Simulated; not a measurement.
# ZnAlSiH2 at 3 levels of theory: results, times and hardware

ZnAlSiH2 (SMILES [AlH+][SiH-][Zn]) has 5 atoms, and is taken here as neutral and with spin multiplicity 2. A run at the CCSD(T)/def2-SVP level (77 basis functions) took 23 s, on 1 thread of an AMD EPYC 7R43 (Zen 3). Every run below took under a minute.

Neighbour distances: Zn–Si 2.67 Å, Al–Si 2.32 Å, Si–H 1.62 Å, Al–H 1.61 Å. Single points, run with an electronic-structure code. Settings: unrestricted. Each run used 1 thread of an AMD EPYC 7R43 (Zen 3).

| Method | Basis | Energy (hartree) | Correlation energy (hartree) | Dipole (D) | Wall time | Notes |
| --- | --- | --- | --- | --- | --- | --- |
| PBE0 | def2-TZVPD (155 functions) | −2311.97575 | – | 1.68 | 19 s | also forces |
| MP2 | def2-TZVPP (176 functions) | −2310.76001 | −1.00803 | – | 26 s | 15 frozen orbitals |
| CCSD(T) | def2-SVP (77 functions) | −2309.85372 | −0.53451 | – | 23 s | 15 frozen orbitals |

No ratio to PBE0/def2-TZVPD is drawn for MP2/def2-TZVPP or CCSD(T)/def2-SVP, since the runs differ in settings.

The CCSD(T)/def2-SVP run was launched with `dft run input.yaml --threads 1 --pin off --max-ram 2610MiB --events-out events.jsonl --progress --plain --runs-dir runs`.

Times are wall-clock times, each measured once on a host shared with other jobs, which makes it rough. The times of the program are those of a development build of December 2026. Unless noted, its times include a search for a lower state from other starts. Results belong to these settings; their convergence is not shown here.
